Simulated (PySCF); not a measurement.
# Timings for C4H7NO: WP04 and PBE0

C4H7NO (SMILES C=CC(=O)NC) has 13 atoms, and is taken here as neutral and with spin multiplicity 1. An NMR calculation at the PBE0/pcSseg-1 level (137 basis functions) needed 9.8 s in PySCF, on 1 thread of an AMD EPYC 9R14 (Zen 4). Every run below took under ten seconds.

Neighbour distances include: C–O 1.22 Å, C–N 1.36 to 1.44 Å, C–C 1.32 to 1.49 Å, N–H 1.01 Å. NMR calculations, run with PySCF 2.14.0 (with in-house routines). Settings: pcSseg-1 (137 functions); density fitting. Hardware for each run: 1 thread of an AMD EPYC 9R14 (Zen 4).

| Method | Mean C shielding (ppm) | Mean H shielding (ppm) | HOMO–LUMO gap (eV) | Wall time | Notes |
| --- | --- | --- | --- | --- | --- |
| PBE0 | 70.5 | 27.01 | 6.43 | 9.8 s | also field gradients |
| WP04 | 58.6 | 27.45 | 5.35 | 8.0 s |  |

No cost ratio is given, since the runs differ in settings.

Each time is the wall time of a single run on a host shared with other jobs, which makes it rough. Results belong to these settings; their convergence is not shown here.
